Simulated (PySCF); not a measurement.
# How long does r²SCAN take for OsN2H2F3?

OsN2H2F3 has 8 atoms, and is taken here with a charge of +1 and with spin multiplicity 1. A run at the r²SCAN level (112 basis functions) finished in 9.9 s in PySCF, on 2 threads of an Arm Neoverse V1, building on an earlier run. Every run below took under a minute.

Neighbour distances: Os–F 1.86 to 1.87 Å, Os–N 1.72 to 1.73 Å, N–H 1.04 Å. Single points with forces, computed with PySCF 2.14.0. Settings: Os def2-SVP with ECP60, N def2-SVP, H def2-SVP, F def2-SVP (112 functions); density fitting; started from an earlier run. Each one ran with 2 threads of an Arm Neoverse V1.

| Method | Energy (hartree) | HOMO–LUMO gap (eV) | Wall time |
| --- | --- | --- | --- |
| BP86 | −500.43784 | 2.93 | 7.4 s |
| revPBE | −500.25501 | 2.93 | 7.1 s |
| r²SCAN | −500.14143 | 3.21 | 9.9 s |

No ratio to BP86 is drawn for r²SCAN, because of a start from an earlier run.

The r²SCAN run was launched with `OMP_NUM_THREADS=2 python run.py`.

Each time is the wall time of a single run on a shared host, where other jobs can slow it. The results hold for the settings shown, and need not be converged.
